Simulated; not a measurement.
# How long does r²SCAN0 take for TaSCl3?

TaSCl3 has 5 atoms, and is taken here with a charge of −1 and with spin multiplicity 2. A run at the r²SCAN0/def2-TZVPD level (227 basis functions) finished in 3.5 min, on 4 threads of an Arm Neoverse V1.

Neighbour distances: Ta–Cl 2.27 Å, Ta–S 2.14 Å. Single points with forces, run with an electronic-structure code. Settings: unrestricted; core potential. Each run used 4 threads of an Arm Neoverse V1.
- r²SCAN0 (def2-TZVPD, 227 functions): 3.5 min; energy −1836.04584 hartree
- ωB97X-V (def2-mTZVP, 124 functions): 82 s; energy −1835.84129 hartree

No cost ratio is given, since the runs differ in settings.

The r²SCAN0/def2-TZVPD run was launched with `dft run in.yaml --threads 4 --pin off --events-out ev --progress --plain --max-ram 10444MiB`.

Times are wall-clock times, each measured once on a host shared with other jobs, which makes it rough. The program was a development build of December 2026, and later builds may differ in speed. Unless noted, its times include a search for a lower state from other starts. The results hold for the settings shown, and need not be converged.
